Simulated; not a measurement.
# How long does HSE06 take for NaIn15O23?

The system is a supercell of composition NaIn15O23 with a charge of −1 per cell. A run at the HSE06 level (39 atoms, 1×1×1 shifted k mesh) finished in 3.2 min, on 8 threads of an AMD EPYC 7R43 (Zen 3), building on an earlier run. Every run below took under five minutes.

Cell: 39 atoms, edges of 8.910 Å, angles of 109.5°, 13.96 Å³ per atom. Single points with forces, run with an electronic-structure code. Settings: a 1×1×1 shifted k mesh; spin-polarised; total moment held. Each one ran with 8 threads of an AMD EPYC 7R43 (Zen 3).
- LDA (plane waves to 420 eV with PAW (an earlier set)): 12 s; gap 0.35 eV, largest force 0.463 eV/Å, net moment 1.00 μB
- PBE (plane waves to 550 eV with PAW (an earlier set)): 19 s; gap 0.58 eV, largest force 0.017 eV/Å, net moment 1.00 μB
- r²SCAN (plane waves to 500 eV with PAW (an earlier set)): 25 s; gap 0.91 eV, largest force 0.207 eV/Å, net moment 1.00 μB
- HSE06 (plane waves to 420 eV with PAW (an earlier set); started from an earlier run; also populations, field gradients and analysis of states): 3.2 min; gap 1.42 eV, largest force 0.347 eV/Å, net moment 1.00 μB

No ratio to PBE is drawn for r²SCAN or HSE06, since the runs differ in settings. The gap is 1.07 eV wider with HSE06 than with LDA.

The HSE06 run was launched with `dft run input.yaml --threads 8 --pin off --max-ram 18841MiB --backend cpu --events-out ev --progress --plain --runs-dir out`.

Each time is the wall time of a single run on a host shared with other jobs, which makes it rough. The times of the program are those of a development build of December 2026. With spin, its times can include a search for a lower state. Gaps lie between the cell's highest filled and lowest empty level on the k mesh. The 1×1×1 mesh is coarse, and a denser one would cost more. The results hold for the settings shown, and need not be converged.
